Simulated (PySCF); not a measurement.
The cost of calculations on In3H9

In3H9 has 12 atoms, and is taken here as neutral and with spin multiplicity 1. A run at the MP2/3-21G level (111 basis functions) took 58 s in PySCF, on 1 thread of an Intel Xeon at 2.7 GHz.

Neighbour distances: In–In 3.17 to 3.27 Å, In–H 1.70 to 1.98 Å. Single points with forces, run with PySCF 2.14.0. Hardware for each run: 1 thread of an Intel Xeon at 2.7 GHz.

Method  Basis                      Energy (hartree)  Correlation energy (hartree)  HOMO–LUMO gap (eV)  Dipole (D)  Wall time  Notes
BP86    def2-SVPD (168 functions)  −576.05145        –                             4.71                0.10        2.7 min    core potential
HF      3-21G (111 functions)      −17149.28636      –                             12.47               0.13        38 s
B3LYP   3-21G (111 functions)      −17157.00130      –                             6.50                0.12        69 s
PBE0    3-21G (111 functions)      −17155.78193      –                             6.88                0.12        84 s
MP2     3-21G (111 functions)      −17149.43387      −0.14751                      –                   –           58 s       54 frozen orbitals

With matching settings and hardware, MP2/3-21G took about 0.84 times as long as B3LYP/3-21G. A ratio under one can come from fewer iterations or a quieter host.

The MP2/3-21G run was launched with:
    OMP_NUM_THREADS=1 python job.py

Each time is the wall time of a single run on a host shared with other jobs, which makes it rough. The results hold for the settings shown, and need not be converged.
